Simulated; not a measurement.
# What PBE and CCSDT(Q) cost for CHClGa

CHClGa has 4 atoms, and is taken here with a charge of +1 and with spin multiplicity 3, which need not be its ground state. A run at the CCSDT(Q)/cc-pVDZ level (64 basis functions) took 1.7 min, on 1 thread of an Arm Neoverse V2.

Neighbour distances: Ga–Cl 2.18 Å, Ga–C 1.94 Å, C–H 1.09 Å. Single points, run with an electronic-structure code. Settings: cc-pVDZ (64 functions). Each run used 1 thread of an Arm Neoverse V2.

| Method | Energy (hartree) | Correlation energy (hartree) | Wall time | Notes |
| --- | --- | --- | --- | --- |
| PBE | −2422.77310 | – | 11 s | unrestricted |
| r²SCAN | −2423.24087 | – | 17 s | unrestricted; also forces |
| HF | −2420.81288 | – | 2.3 s | unrestricted |
| B3LYP | −2423.36577 | – | 4.4 s | unrestricted |
| r²SCANh | −2423.22732 | – | 21 s | unrestricted |
| ωB97X-V | −2423.03637 | – | 14 s | unrestricted |
| B2PLYP | −2422.70318 | – | 4.8 s | 20 frozen orbitals; unrestricted |
| RPA@PBE | −2421.23683 | −0.46946 | 14 s | 20 frozen orbitals; unrestricted |
| SC-NEVPT2(10,10) | −2421.07566 | – | 41 s | frozen core; restricted open-shell |
| CCSD(T) | −2421.11237 | −0.29949 | 32 s | 20 frozen orbitals; unrestricted; also forces |
| CCSDT(Q) | −2421.11479 | −0.30190 | 1.7 min | 20 frozen orbitals; unrestricted |

No ratio to PBE is drawn for the higher levels, because of different settings or searches for a lower state. CCSDT(Q) lies 2.42 millihartree below CCSD(T).

The CCSDT(Q) run was launched with `dft run in.yaml --threads 1 --pin off --events-out ev --progress --plain --max-ram 2393MiB`.

Times are wall-clock times, each measured once on a shared host, where other jobs can slow it. The times of the program are those of a development build of December 2026. Unless noted, its times include a search for a lower state from other starts. The results hold for the settings shown, and need not be converged.
